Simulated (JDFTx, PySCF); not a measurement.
# CH3Cu at 3 levels of theory: results, times and hardware

The system is CH3Cu in a periodic box. A run at the G₀W₀@PBE0 level (5 atoms, 1×1×1 k mesh) took 39 s in PySCF, on 2 threads of an Intel Xeon at 2.7 GHz, building on an earlier run.

Cell: 5 atoms, edges of 12.000, 11.000 and 11.000 Å, angles of 90°. Single points, run with PySCF 2.14.0. Settings: Gaussian basis pob-tzvp-rev2 (all-electron); a 1×1×1 k mesh; no spin polarisation; integrals read from an earlier run. Hardware for each run: 2 threads of an Intel Xeon at 2.7 GHz.

| Method | Gap (eV) | Correlation energy (eV/atom) | Wall time | Notes |
| --- | --- | --- | --- | --- |
| RPA@PBE | – | −5.990 | 39 s | 6 frozen bands; time includes a second solve with a finite-size correction |
| G₀W₀@PBE0 | 10.59 | – | 39 s | 6 frozen bands |

No cost ratio is given, because of a start from an earlier run. The 10.59 eV of G₀W₀@PBE0 is a quasiparticle gap; its starting point has 5.80 eV.

The cell is the same as above. Single point with forces, run with JDFTx 1.7.0 (patched build). Settings: plane waves to 1252 eV with PseudoDojo-SR-PBE-0.5-standard with smoothed tails; a 1×1×1 k mesh; no spin polarisation. PBE result: gap 2.47 eV, largest force 0.385 eV/Å.

The G₀W₀@PBE0 run was launched with `OMP_NUM_THREADS=2 python -u run.py > log`.

Times are wall-clock times, each measured once on a shared host, where other jobs can slow it. Gaps lie between the cell's highest filled and lowest empty level on the k mesh. The results hold for the settings shown, and need not be converged.
